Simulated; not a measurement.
# What r²SCAN and HSE06 cost for Ga31SnAs32

The system is a supercell of composition Ga31SnAs32 with a charge of −1 per cell. A run at the HSE06 level (64 atoms, 1×1×1 shifted k mesh) finished in 41 s, on one NVIDIA GB200 GPU and 8 threads of an Arm Neoverse V2.

Cell: 64 atoms, edges of 11.320 Å, angles of 90°, 22.67 Å³ per atom. Single points with forces, populations and analysis of states, computed with an electronic-structure code. Settings: a 1×1×1 shifted k mesh; no spin polarisation; symmetry off. Each one ran with one NVIDIA GB200 GPU and 8 threads of an Arm Neoverse V2.

| Method | Basis | Gap (eV) | Largest force (eV/Å) | Wall time |
| --- | --- | --- | --- | --- |
| r²SCAN | PAW, 500 eV | 0.42 | 0.043 | 5.8 s |
| HSE06 | PAW, 420 eV | – | 0.088 | 41 s |

No cost ratio is given, since the runs differ in settings. At one k point in this cell, the results of HSE06 may be off.

The HSE06 run was launched with `dft run in.yaml --threads 8 --pin off --max-ram 118750MiB --runs-dir r --events-out ev --progress --plain --backend cuda --devices 0, --max-vram 170GiB`.

Times are wall-clock times, each measured once on a shared host, where other jobs can slow it. Other jobs may have used the GPU too. The program was a development build of December 2026, and later builds may differ in speed. Gaps lie between the cell's highest filled and lowest empty level on the k mesh. Results belong to these settings; their convergence is not shown here.
